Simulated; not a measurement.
# CH2BClSi: results and run times by method

CH2BClSi (SMILES BC#[Si]Cl) has 6 atoms, and is taken here as neutral and with spin multiplicity 1. A run at the r²SCAN-D4/def2-SVP level (74 basis functions) finished in 1.6 s, on 1 thread of an Arm Neoverse V2. Every run below took under ten seconds.

Neighbour distances: Si–Cl 1.99 Å, Si–C 1.71 Å, B–C 1.49 Å, B–H 1.17 Å. Single points, run with an electronic-structure code. Each run used 1 thread of an Arm Neoverse V2.
- r²SCAN-D4 (def2-SVP, 74 functions; no search from other starts): 1.6 s; energy −813.35878 hartree
- HF (STO-3G, 30 functions): 0.12 s; energy −802.95282 hartree

No ratio is drawn from the two times, since the runs differ in settings.

The r²SCAN-D4/def2-SVP run was launched with `dft run input.yaml --threads 1 --pin off --max-ram 2610MiB --events-out events.jsonl --progress --plain --runs-dir runs`.

Times are wall-clock times, each measured once on a shared host, where other jobs can slow it. The times of the program are those of a development build of December 2026. Unless noted, its times include a search for a lower state from other starts. Results belong to these settings; their convergence is not shown here.
